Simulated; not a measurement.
# KIn3Te3O2 at 2 levels of theory: results, times and hardware

The system is a crystal of composition KIn3Te3O2. A run at the r²SCAN level (9 atoms, 6×6×6 k mesh) finished in 38 s, on 1 thread of an Intel Xeon 6975P-C (Granite Rapids). Every run below took under five minutes.

Cell: 9 atoms, space group P-62m, edges of 6.601, 6.601 and 6.287 Å, angles of 90°, 90° and 120°, 26.36 Å³ per atom. Single points with forces and stress, computed with an electronic-structure code. Settings: a 6×6×6 k mesh; no spin polarisation. Hardware for each run: 1 thread of an Intel Xeon 6975P-C (Granite Rapids).

| Method | Basis | Gap (eV) | Pressure (GPa) | Largest force (eV/Å) | Wall time | Notes |
| --- | --- | --- | --- | --- | --- | --- |
| PBE | PAW, 420 eV | none | 0.0 | 0.001 | 2.8 min | also bands on a path, DOS, Bader charges, populations and fields on a grid |
| r²SCAN | PAW, 500 eV | none | −1.7 | 0.274 | 38 s |  |

No ratio is drawn from the two times, since the runs differ in settings.

The r²SCAN run was launched with `dft run input.yaml --threads 1 --pin off --max-ram 2560MiB --backend cpu --events-out ev --progress --plain --runs-dir out`.

Each time is the wall time of a single run on a shared host, where other jobs can slow it. The program was a development build of December 2026, and later builds may differ in speed. Results belong to these settings; their convergence is not shown here.
